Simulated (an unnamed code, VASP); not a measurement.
The cost of calculations on Ga4As3N

The system is a crystal of composition Ga4As3N. A run at the HSE06 level (8 atoms, 4×2×4 k mesh) needed 2.4 min in the unnamed code, on 4 threads of an Arm Neoverse V2.

Cell: 8 atoms, space group Pmm2, edges of 3.810, 7.683 and 5.305 Å, angles of 90°, 19.41 Å³ per atom. Single points with forces, stress and bands on a path, run with the unnamed code. Settings: no spin polarisation. Hardware for each run: 4 threads of an Arm Neoverse V2.

Method  Basis        k mesh  Gap (eV)  Pressure (GPa)  Largest force (eV/Å)  Wall time  Notes
PBE     PAW, 420 eV  6×4×6   none      3.3             0.121                 24 s
r²SCAN  PAW, 500 eV  6×4×6   none      0.0             0.015                 28 s
HSE06   PAW, 420 eV  4×2×4   none      0.6             0.137                 2.4 min    also fields on a grid

No ratio to PBE is drawn for r²SCAN or HSE06, since the runs differ in settings.

The cell is the same as above. Single points with forces and stress, computed with VASP 6.6.1. Settings: plane waves to 520 eV with PAW (As, Ga_d, N); no spin polarisation.

Method  k mesh  Gap (eV)  Pressure (GPa)  Largest force (eV/Å)  Notes
PBE     6×4×6   none      3.5             0.120
r²SCAN  6×4×4   none      0.2             0.047
HSE06   4×2×4   none      0.5             0.112                 PRECFOCK = Fast

Starting cell: 8 atoms, space group Pmm2, edges of 3.863, 7.780 and 5.377 Å, angles of 90°, 20.20 Å³ per atom. Relaxation of cell and atoms, run with the unnamed code. Settings: plane waves to 500 eV with PAW; a 6×4×4 k mesh; no spin polarisation. r²SCAN took 75 s on 4 threads of an Arm Neoverse V2. Result: relaxed volume 19.41 Å³/atom, no gap.

The HSE06 (unnamed code) run was launched with:
    dft run input.yaml --threads 4 --pin off --max-ram 6451MiB --backend cpu --events-out ev --progress --plain --runs-dir out

Times are wall-clock times, each measured once on a shared host, where other jobs can slow it. The times of the unnamed code are those of a development build of December 2026. The results hold for the settings shown, and need not be converged.
